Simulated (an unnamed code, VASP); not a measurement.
# The cost of calculations on LiAlH4

The system is a crystal of composition LiAlH4. A relaxation of cell and atoms at the r²SCAN+rVV10 level (6 atoms, 8×8×6 k mesh) took 15 min in VASP, with 1 MPI rank on an AMD EPYC (Zen 5).

Starting cell: 6 atoms, space group P4/mmm, edges of 3.128, 3.128 and 4.416 Å, angles of 90°, 7.20 Å³ per atom. Relaxation of cell and atoms, run with VASP 6.6.1. Settings: plane waves to 830 eV with PAW (Al, H, Li_sv); an 8×8×6 k mesh; no spin polarisation. r²SCAN+rVV10 took 15 min with 1 MPI rank on an AMD EPYC (Zen 5). Result: relaxed volume 7.10 Å³/atom, no gap.

The time of r²SCAN+rVV10 includes a first relaxation with PBE, which took 72 s.

Starting cell: 6 atoms, space group P4/mmm, edges of 3.322, 3.322 and 5.775 Å, angles of 90°, 10.62 Å³ per atom. Relaxation of cell and atoms, run with the unnamed code. Settings: plane waves to 420 eV with PAW; a 6×6×4 k mesh; no spin polarisation; LDA. Result: relaxed volume 10.16 Å³/atom, gap 1.37 eV.

Each step of the r²SCAN+rVV10 run was launched with `mpirun -np 1 vasp_std > vasp.out`.

Each time is the wall time of a single run on a host shared with other jobs, which makes it rough. Gaps are read on the k mesh, which can miss the band edges. The results hold for the settings shown, and need not be converged.
